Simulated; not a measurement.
# Bi2H4O5: results and run times by method

Bi2H4O5 has 11 atoms, and is taken here as neutral and with spin multiplicity 3, which need not be its ground state. A run at the PBE0-D4/def2-TZVP level (279 basis functions) needed 41 s, on 4 threads of an Arm Neoverse V1. Every run below took under a minute.

Neighbour distances: Bi–Bi 3.28 Å, Bi–O 2.13 to 2.19 Å, O–H 0.98 Å. Single points, run with an electronic-structure code. Settings: def2-TZVP (279 functions); unrestricted; no search from other starts; core potential. Hardware for each run: 4 threads of an Arm Neoverse V1.
- PBE-D4 (started from an earlier run): 10 s; energy −807.64254 hartree
- PBE0-D4: 41 s; energy −807.52787 hartree

No ratio is drawn from the two times, since the runs differ in settings.

The PBE0-D4 run was launched with `dft run in.yaml --threads 4 --pin off --events-out ev --progress --plain --max-ram 4787MiB`.

Each time is the wall time of a single run on a host shared with other jobs, which makes it rough. The program was a development build of December 2026, and later builds may differ in speed. The results hold for the settings shown, and need not be converged.
